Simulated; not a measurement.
# SiH3SeO at 6 levels of theory: results, times and hardware

SiH3SeO has 6 atoms, and is taken here with a charge of −1 and with spin multiplicity 1. A run at the CCSD(T)/def2-TZVPPD level (196 basis functions) finished in 2.1 min, on 2 threads of an Arm Neoverse V1.

Neighbour distances: Si–Se 2.42 Å, Se–O 1.68 Å, Se–H 1.51 Å, Si–H 1.53 Å. Single points, computed with an electronic-structure code. Settings: def2-TZVPPD (196 functions). Hardware for each run: 2 threads of an Arm Neoverse V1.

| Method | Energy (hartree) | Correlation energy (hartree) | HOMO–LUMO gap (eV) | Wall time | Notes |
| --- | --- | --- | --- | --- | --- |
| PBE-D4 | −2767.52547 | – | – | 3.5 s |  |
| r²SCAN-D4 | −2768.02689 | – | – | 6.5 s |  |
| B3LYP-D4 | −2768.17030 | – | – | 6.0 s |  |
| PBE0-D4 | −2767.61604 | – | 4.35 | 4.9 s |  |
| ωB97M-V | −2767.91167 | – | – | 17 s |  |
| CCSD(T) | −2766.09072 | −0.72300 | – | 2.1 min | 15 frozen orbitals |

On like hardware and at like settings, r²SCAN-D4 took about 1.9 times as long as PBE-D4, ωB97M-V about 4.8 times and CCSD(T) about 36 times.

The CCSD(T) run was launched with `dft run in.yaml --threads 2 --pin off --events-out ev --progress --plain --max-ram 4352MiB`.

Each time is the wall time of a single run on a shared host, where other jobs can slow it. The program was a development build of December 2026, and later builds may differ in speed. Unless noted, its times include a search for a lower state from other starts. Results belong to these settings; their convergence is not shown here.
